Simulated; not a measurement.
The cost of calculations on GeSiNH5S

GeSiNH5S (SMILES S[SiH]1[NH][GeH2]1) has 9 atoms, and is taken here as neutral and with spin multiplicity 1. A run at the CCSD(T)/def2-TZVPP level (233 basis functions) finished in 78 s, on 4 threads of a virtual AMD Turin. Every run below took under five minutes.

Neighbour distances include: Ge–Si 2.30 Å, Ge–N 1.89 Å, Si–S 2.13 Å, Si–N 1.69 Å. Single points, run with an electronic-structure code. Hardware for each run: 4 threads of a virtual AMD Turin.

Method        Basis                       Energy (hartree)  Correlation energy (hartree)  HOMO–LUMO gap (eV)  Dipole (D)  Wall time  Notes
LDA           def2-TZVPP (233 functions)  −2816.35995       –                             4.19                –           1.9 s
BLYP-D4       def2-TZVPP (233 functions)  −2822.55929       –                             4.24                –           2.4 s
B97M-V        def2-TZVPP (233 functions)  −2821.94677       –                             4.75                –           7.0 s
r²SCAN-D4     def2-TZVPP (233 functions)  −2822.42665       –                             4.74                0.87        4.3 s      also forces
CAM-B3LYP-D4  def2-TZVPP (233 functions)  −2822.63064       –                             8.35                –           3.6 s
HSE06-D4      def2-TZVPP (233 functions)  −2821.91970       –                             5.38                –           3.6 s
PBE0-D4       def2-TZVPP (233 functions)  −2821.93640       –                             6.14                –           3.8 s
PBE-QIDH      def2-TZVPP (233 functions)  −2821.42240       –                             –                   –           4.9 s      20 frozen orbitals
MP2           def2-QZVPP (436 functions)  −2820.38535       −1.06599                      –                   –           14 s       20 frozen orbitals
RPA@PBE       def2-TZVPP (233 functions)  −2820.44196       −1.25844                      –                   –           3.8 s      20 frozen orbitals
CCSD(T)       def2-TZVPP (233 functions)  −2820.08951       −0.83518                      –                   –           78 s       20 frozen orbitals

With matching settings and hardware, PBE-QIDH/def2-TZVPP took about 2.7 times as long as LDA/def2-TZVPP, RPA@PBE/def2-TZVPP about 2.0 times and CCSD(T)/def2-TZVPP about 42 times. No ratio to LDA/def2-TZVPP is drawn for r²SCAN-D4/def2-TZVPP or MP2/def2-QZVPP, since the runs differ in settings.

Each time is the wall time of a single run on a shared host, where other jobs can slow it. The program was a development build of December 2026, and later builds may differ in speed. Unless noted, its times include a search for a lower state from other starts. Results belong to these settings; their convergence is not shown here.
